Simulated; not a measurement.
The cost of calculations on B2SiH

B2SiH has 4 atoms, and is taken here with a charge of +1 and with spin multiplicity 5, which need not be its ground state. A run at the CCSD(T)/def2-QZVPP level (214 basis functions) needed 26 s, on 4 threads of an Arm Neoverse V1. Every run below took under a minute.

Neighbour distances: B–Si 1.98 Å, B–B 1.56 Å, B–H 1.18 Å. Single points, computed with an electronic-structure code.

Method    Basis                       Energy (hartree)  Correlation energy (hartree)  Wall time  Hardware                                            Notes
PBE       cc-pVDZ (51 functions)      −339.01886        –                             1.3 s      1 thread, Arm Neoverse V2                           unrestricted
B97M-V    cc-pVDZ (51 functions)      −339.20473        –                             6.5 s      1 thread, Arm Neoverse V2                           unrestricted
r²SCAN    cc-pVDZ (51 functions)      −339.19177        –                             3.5 s      1 thread, Arm Neoverse V2                           unrestricted
HF        cc-pVDZ (51 functions)      −338.42567        –                             0.63 s     1 thread, Arm Neoverse V2                           unrestricted
B3LYP     cc-pVDZ (51 functions)      −339.27138        –                             2.2 s      1 thread, Arm Neoverse V2                           unrestricted
PBE0      cc-pVDZ (51 functions)      −339.05663        –                             2.3 s      1 thread, Arm Neoverse V2                           unrestricted
ωB97M-V   cc-pVDZ (51 functions)      −339.20041        –                             6.5 s      1 thread, Arm Neoverse V2                           unrestricted
PBE-QIDH  cc-pVDZ (51 functions)      −338.93581        –                             1.8 s      1 thread, Arm Neoverse V2                           7 frozen orbitals; unrestricted
MP2       cc-pVDZ (51 functions)      −338.57575        −0.15505                      0.60 s     1 thread, Arm Neoverse V2                           7 frozen orbitals; restricted open-shell; no search from other starts; also forces
RPA@PBE   cc-pVDZ (51 functions)      −338.74095        −0.34022                      2.3 s      1 thread, Arm Neoverse V2                           7 frozen orbitals; unrestricted
CCSD(T)   cc-pVDZ (51 functions)      −338.62156        −0.19589                      2.0 s      1 thread, Arm Neoverse V2                           7 frozen orbitals; unrestricted
CCSD(T)   cc-pVTZ (108 functions)     −338.67576        −0.23139                      14 s       1 × NVIDIA H100 + 2 threads, AMD EPYC 7R13 (Zen 3)  7 frozen orbitals; unrestricted; also forces
CCSD(T)   def2-QZVPP (214 functions)  −338.69211        −0.24150                      26 s       4 threads, Arm Neoverse V1                          7 frozen orbitals; unrestricted
CCSDT(Q)  cc-pVDZ (51 functions)      −338.62419        −0.19852                      29 s       1 thread, Arm Neoverse V2                           7 frozen orbitals; unrestricted

No ratio to PBE/cc-pVDZ is drawn for the higher levels, because of different hardware or settings or searches for a lower state. CCSDT(Q)/cc-pVDZ lies 2.63 millihartree below CCSD(T)/cc-pVDZ.

The CCSD(T)/def2-QZVPP run was launched with:
    dft run in.yaml --threads 4 --pin off --events-out ev --progress --plain --max-ram 9574MiB

Times are wall-clock times, each measured once on a shared host, where other jobs can slow it. Other jobs may have used the GPU too. The times of the program are those of a development build of December 2026. Unless noted, its times include a search for a lower state from other starts. Results belong to these settings; their convergence is not shown here.
